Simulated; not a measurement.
# C4H9NSi: results and run times by method

C4H9NSi (SMILES C[Si](C)(C)C#N) has 15 atoms, and is taken here as neutral and with spin multiplicity 3, which need not be its ground state. A run at the PBE0/def2-SVPD level (196 basis functions) took 3.2 min, on 2 threads of an Intel Xeon Platinum 8259CL (Cascade Lake). Every run below took under five minutes.

Neighbour distances: Si–C 1.87 to 1.88 Å, C–N 1.16 Å, C–H 1.10 Å. Single point, computed with an electronic-structure code. Settings: def2-SVPD (196 functions); unrestricted. PBE0 took 3.2 min on 2 threads of an Intel Xeon Platinum 8259CL (Cascade Lake). Result: energy −501.27915 hartree.

Another geometry was used too. Neighbour distances: Si–C 1.88 to 1.90 Å, C–N 1.15 Å, C–H 1.09 Å. Single point, computed with an electronic-structure code. Settings: def2-SVP (133 functions); unrestricted; no search from other starts. r²SCAN-D4 took 41 s on 2 threads of an Intel Xeon Platinum 8259CL (Cascade Lake). Result: energy −501.48334 hartree.

The PBE0/def2-SVPD run was launched with `dft run input.yaml --threads 2 --pin off --max-ram 5220MiB --events-out events.jsonl --progress --plain --runs-dir runs`.

Times are wall-clock times, each measured once on a shared host, where other jobs can slow it. The program was a development build of December 2026, and later builds may differ in speed. Unless noted, its times include a search for a lower state from other starts. The results hold for the settings shown, and need not be converged.
